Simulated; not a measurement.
# Timings for CdSiN2: PBE, HSE06 and more

The system is a crystal of composition CdSiN2. A run at the HSE06 level (8 atoms, 4×4×4 k mesh) needed 4.9 min, on 4 threads of an Intel Xeon at 2.5 GHz (Skylake/Cascade Lake).

Cell: 8 atoms, space group I-42d, edges of 5.309 Å, angles of 126.2°, 126.2° and 79.5°, 11.76 Å³ per atom. Single points with forces, stress and bands on a path, run with an electronic-structure code. Settings: no spin polarisation. Each run used 4 threads of an Intel Xeon at 2.5 GHz (Skylake/Cascade Lake).

| Method | Basis | k mesh | Gap (eV) | Pressure (GPa) | Largest force (eV/Å) | Wall time | Notes |
| --- | --- | --- | --- | --- | --- | --- | --- |
| PBE | PAW, 420 eV | 8×8×8 | 1.85 | 4.7 | 0.126 | 20 s | also fields on a grid |
| r²SCAN | PAW, 500 eV | 8×8×8 | 2.22 | 0.0 | 0.001 | 30 s |  |
| HSE06 | PAW, 420 eV | 4×4×4 | 3.14 | −0.7 | 0.082 | 4.9 min | also fields on a grid |
| PBE0 | PAW, 420 eV | 4×4×4 | 3.86 | −0.9 | 0.081 | 4.0 min | also fields on a grid |

No ratio to PBE is drawn for r²SCAN, HSE06 or PBE0, since the runs differ in settings.

Starting cell: 8 atoms, space group I-42d, edges of 5.366 Å, angles of 126.5°, 126.5° and 79°, 12.06 Å³ per atom. Relaxation of cell and atoms, run with an electronic-structure code. Further output: fields on a grid. Settings: plane waves to 500 eV with PAW; a 6×6×6 k mesh; no spin polarisation. r²SCAN took 60 s on 4 threads of an Intel Xeon at 2.5 GHz (Skylake/Cascade Lake). Result: relaxed volume 11.76 Å³/atom, gap 2.19 eV.

The HSE06 run was launched with `dft run input.yaml --threads 4 --pin off --max-ram 5529MiB --backend cpu --events-out ev --progress --plain --runs-dir out`.

Each time is the wall time of a single run on a shared host, where other jobs can slow it. The program was a development build of December 2026, and later builds may differ in speed. Gaps are read on the k mesh, which can miss the band edges. Results belong to these settings; their convergence is not shown here.
